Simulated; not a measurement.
# The cost of calculations on SiAsH2

SiAsH2 has 4 atoms, and is taken here with a charge of +1 and with spin multiplicity 3, which need not be its ground state. A run at the CCSDTQ/cc-pVDZ level (55 basis functions) finished in 36 s, on one NVIDIA H100 GPU and 2 threads of an AMD EPYC 7R13 (Zen 3).

Neighbour distances: Si–As 2.43 Å, As–H 1.53 Å, Si–H 1.50 Å. Single points, computed with an electronic-structure code.

| Method | Basis | Energy (hartree) | Correlation energy (hartree) | Wall time | Hardware | Notes |
| --- | --- | --- | --- | --- | --- | --- |
| PBE | cc-pVTZ (105 functions) | −2525.75619 | – | 5.5 s | 1 × NVIDIA H100 + 2 threads, AMD EPYC 7R13 (Zen 3) | unrestricted |
| r²SCAN | cc-pVTZ (105 functions) | −2526.20251 | – | 9.5 s | 1 × NVIDIA H100 + 2 threads, AMD EPYC 7R13 (Zen 3) | unrestricted |
| HF | cc-pVTZ (105 functions) | −2524.02139 | – | 4.7 s | 1 thread, AMD EPYC 7R13 (Zen 3) | unrestricted |
| B3LYP | cc-pVTZ (105 functions) | −2526.30602 | – | 7.5 s | 1 × NVIDIA H100 + 2 threads, AMD EPYC 7R13 (Zen 3) | unrestricted |
| PBE0 | cc-pVTZ (105 functions) | −2525.84531 | – | 11 s | 1 × NVIDIA H100 + 2 threads, AMD EPYC 7R13 (Zen 3) | unrestricted |
| ωB97M-V | cc-pVTZ (105 functions) | −2526.08819 | – | 9.5 s | 1 × NVIDIA H100 + 2 threads, AMD EPYC 7R13 (Zen 3) | unrestricted |
| B2PLYP | cc-pVTZ (105 functions) | −2525.70628 | – | 9.0 s | 1 × NVIDIA H100 + 2 threads, AMD EPYC 7R13 (Zen 3) | 19 frozen orbitals; unrestricted |
| RPA@PBE | cc-pVTZ (105 functions) | −2524.38371 | −0.40131 | 8.5 s | 1 × NVIDIA H100 + 2 threads, AMD EPYC 7R13 (Zen 3) | 19 frozen orbitals; unrestricted |
| CCSD(T) | cc-pVTZ (105 functions) | −2524.25300 | −0.23159 | 25 s | 1 × NVIDIA H100 + 2 threads, AMD EPYC 7R13 (Zen 3) | 19 frozen orbitals; unrestricted |
| CCSDT(Q) | cc-pVTZ (105 functions) | −2524.25560 | −0.23418 | 31 s | 1 × NVIDIA H100 + 2 threads, AMD EPYC 7R13 (Zen 3) | 19 frozen orbitals; unrestricted |
| CCSDTQ | cc-pVDZ (55 functions) | −2524.13022 | −0.20098 | 36 s | 1 × NVIDIA H100 + 2 threads, AMD EPYC 7R13 (Zen 3) | 19 frozen orbitals; restricted open-shell |

No ratio to PBE/cc-pVTZ is drawn for the higher levels, because of different settings or searches for a lower state. CCSDT(Q)/cc-pVTZ lies 2.60 millihartree below CCSD(T)/cc-pVTZ.

Another geometry was used too. Neighbour distances: Si–As 2.17 Å, As–H 1.52 Å, Si–H 1.50 Å. Single points, computed with an electronic-structure code. Each run used 1 thread of an Arm Neoverse V1.

| Method | Basis | Energy (hartree) | Correlation energy (hartree) | Wall time | Notes |
| --- | --- | --- | --- | --- | --- |
| PBE | cc-pVDZ (55 functions) | −2525.66662 | – | 2.0 s | unrestricted |
| MP2 | cc-pVDZ (55 functions) | −2524.07599 | −0.14868 | 1.4 s | 19 frozen orbitals; unrestricted |
| MRCISD+Q(2,4) | 6-31G (46 functions) | −2523.65157 | – | 2.2 s | frozen core; restricted open-shell |

No ratio to PBE/cc-pVDZ is drawn for MP2/cc-pVDZ or MRCISD+Q(2,4)/6-31G, because of different settings or searches for a lower state.

The CCSDTQ/cc-pVDZ run was launched with `dft run in.yaml --threads 2 --pin off --events-out ev --progress --plain --max-ram 24576MiB --backend cuda --devices 0, --max-vram 18GiB`.

Times are wall-clock times, each measured once on a shared host, where other jobs can slow it. Other jobs may have used the GPU too. The program was a development build of December 2026, and later builds may differ in speed. Unless noted, its times include a search for a lower state from other starts. Results belong to these settings; their convergence is not shown here.
